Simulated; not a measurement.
# C5H7F2: results and run times by method

C5H7F2 (SMILES C[C+](F)C=CCF) has 14 atoms, and is taken here with a charge of +1 and with spin multiplicity 1. A run at the CCSD(T)/def2-SVP level (133 basis functions) finished in 22 s, on 4 threads of an Arm Neoverse V1.

Neighbour distances: C–F 1.29 to 1.35 Å, C–C 1.37 to 1.47 Å, C–H 1.09 to 1.11 Å. Single points, run with an electronic-structure code. Hardware for each run: 4 threads of an Arm Neoverse V1.

| Method | Basis | Energy (hartree) | Correlation energy (hartree) | Wall time | Notes |
| --- | --- | --- | --- | --- | --- |
| MP2 | def2-TZVPP (315 functions) | −393.43026 | −1.28052 | 6.3 s | 7 frozen orbitals |
| CCSD(T) | def2-SVP (133 functions) | −392.78705 | −1.10323 | 22 s | 7 frozen orbitals |

No ratio is drawn from the two times, since the runs differ in settings.

Another geometry was used too. Neighbour distances: C–F 1.31 to 1.35 Å, C–C 1.38 to 1.46 Å, C–H 1.08 to 1.11 Å. Single point, run with an electronic-structure code. Settings: def2-SVP (133 functions); no search from other starts. r²SCAN-D4 took 1.6 s on 4 threads of an Arm Neoverse V1. Result: energy −393.60094 hartree.

The CCSD(T)/def2-SVP run was launched with `dft run input.yaml --threads 4 --pin off --max-ram 7830MiB --events-out events.jsonl --progress --plain --runs-dir runs`.

Times are wall-clock times, each measured once on a shared host, where other jobs can slow it. The times of the program are those of a development build of December 2026. Unless noted, its times include a search for a lower state from other starts. Results belong to these settings; their convergence is not shown here.
